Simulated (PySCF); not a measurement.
# What r²SCAN and ωB97X cost for C5H11N

C5H11N (SMILES CC[N+]1CCC1) has 17 atoms, and is taken here with a charge of +1 and with spin multiplicity 2. A run at the ωB97X-D3(BJ)/ma-def2-SVP level (163 basis functions) needed 35 s in PySCF, on 1 thread of an Intel Xeon at 2.7 GHz.

Neighbour distances: C–N 1.43 to 1.45 Å, C–C 1.51 to 1.54 Å, C–H 1.10 to 1.11 Å. Single points, computed with PySCF 2.14.0 (with in-house routines). Settings: unrestricted; density fitting. Each one ran with 1 thread of an Intel Xeon at 2.7 GHz.

| Method | Basis | Energy (hartree) | Wall time | Notes |
| --- | --- | --- | --- | --- |
| r²SCAN-D3(BJ) | def2-SVP (139 functions) | −251.25703 | 76 s |  |
| ωB97X-D3(BJ) | ma-def2-SVP (163 functions) | −251.63598 | 35 s | continuum solvent, dimethylsulfoxide |

No cost ratio is given, since the runs differ in settings.

Times are wall-clock times, each measured once on a host shared with other jobs, which makes it rough. Results belong to these settings; their convergence is not shown here.
